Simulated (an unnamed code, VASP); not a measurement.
# PtPbI6 at 2 levels of theory: results, times and hardware

The system is a crystal of composition PtPbI6. A relaxation of cell and atoms at the r²SCAN+rVV10 level (8 atoms, 4×4×4 k mesh) finished in 2.7 min in the unnamed code, on 4 threads of an Arm Neoverse V1.

Starting cell: 8 atoms, space group R-3m, edges of 7.699 Å, angles of 68.3°, 47.41 Å³ per atom. Relaxation of cell and atoms, computed with the unnamed code. Further output: fields on a grid. Settings: plane waves to 500 eV with PAW; a 4×4×4 k mesh; no spin polarisation. r²SCAN+rVV10 took 2.7 min on 4 threads of an Arm Neoverse V1. Result: relaxed volume 48.51 Å³/atom, no gap.

The cell is the same as at the start above. Single point with forces and stress, computed with VASP 6.6.1. Settings: plane waves to 520 eV with PAW (I, Pb_d, Pt); a 4×4×4 k mesh; no spin polarisation; PBEsol with 1 MPI rank on an Intel Xeon Platinum 8259CL (Cascade Lake). Result: no gap, pressure 0.0 GPa, largest force 0.010 eV/Å.

The r²SCAN+rVV10 run was launched with `dft run input.yaml --threads 4 --pin off --max-ram 4608MiB --backend cpu --events-out ev --progress --plain --runs-dir out`.

Each time is the wall time of a single run on a shared host, where other jobs can slow it. The times of the unnamed code are those of a development build of December 2026. The results hold for the settings shown, and need not be converged.
